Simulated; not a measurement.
# C36H24N2: results and run times by method

C36H24N2 has 62 atoms, and is taken here with a charge of −1 and with spin multiplicity 2. A run at the PBE0-D4/def2-SVP level (652 basis functions) finished in 10 s, on one NVIDIA H100 GPU and 2 threads of an AMD EPYC 7R13 (Zen 3). Every run below took under a minute.

Neighbour distances: C–N 1.40 to 1.41 Å, C–C 1.40 to 1.48 Å, C–H 1.10 Å. Single points, run with an electronic-structure code. Settings: def2-SVP (652 functions); unrestricted; no search from other starts; density fitting. Hardware for each run: one NVIDIA H100 GPU and 2 threads of an AMD EPYC 7R13 (Zen 3).
- PBE-D4 (started from an earlier run): 7.5 s; energy −1493.05848 hartree
- revPBE-D4 (started from an earlier run): 7.0 s; energy −1494.74344 hartree
- PBE0-D4: 10 s; energy −1493.16335 hartree

No ratio to PBE-D4 is drawn for PBE0-D4, since the runs differ in settings. The highest filled level lies above zero in at least one run, where the extra charge is then held only by the finite basis.

The PBE0-D4 run was launched with `dft run in.yaml --threads 2 --pin off --events-out ev --progress --plain --max-ram 20480MiB --backend cuda --devices 0, --max-vram 18GiB`.

Times are wall-clock times, each measured once on a host shared with other jobs, which makes it rough. Other jobs may have used the GPU too. The program was a development build of December 2026, and later builds may differ in speed. Results belong to these settings; their convergence is not shown here.
